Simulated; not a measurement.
What HF and r²SCAN cost for LiMgN2H2Br

LiMgN2H2Br has 7 atoms, and is taken here as neutral and with spin multiplicity 1. A run at the r²SCAN-D4/def2-SVP level (97 basis functions) took 3.6 s, on 1 thread of an Arm Neoverse V1. Every run below took under ten seconds.

Neighbour distances include: Mg–Br 2.54 Å, Li–Br 2.38 Å, Mg–N 2.07 to 2.11 Å, Li–Mg 3.04 Å. Single points, computed with an electronic-structure code. Each run used 1 thread of an Arm Neoverse V1.

Method     Basis                    Energy (hartree)  Wall time  Notes
r²SCAN-D4  def2-SVP (97 functions)  −2891.95594       3.6 s      no search from other starts
HF         STO-3G (44 functions)    −2857.89120       0.34 s

No ratio is drawn from the two times, since the runs differ in settings.

The r²SCAN-D4/def2-SVP run was launched with:
    dft run input.yaml --threads 1 --pin off --max-ram 2610MiB --events-out events.jsonl --progress --plain --runs-dir runs

Each time is the wall time of a single run on a host shared with other jobs, which makes it rough. The program was a development build of December 2026, and later builds may differ in speed. Unless noted, its times include a search for a lower state from other starts. Results belong to these settings; their convergence is not shown here.
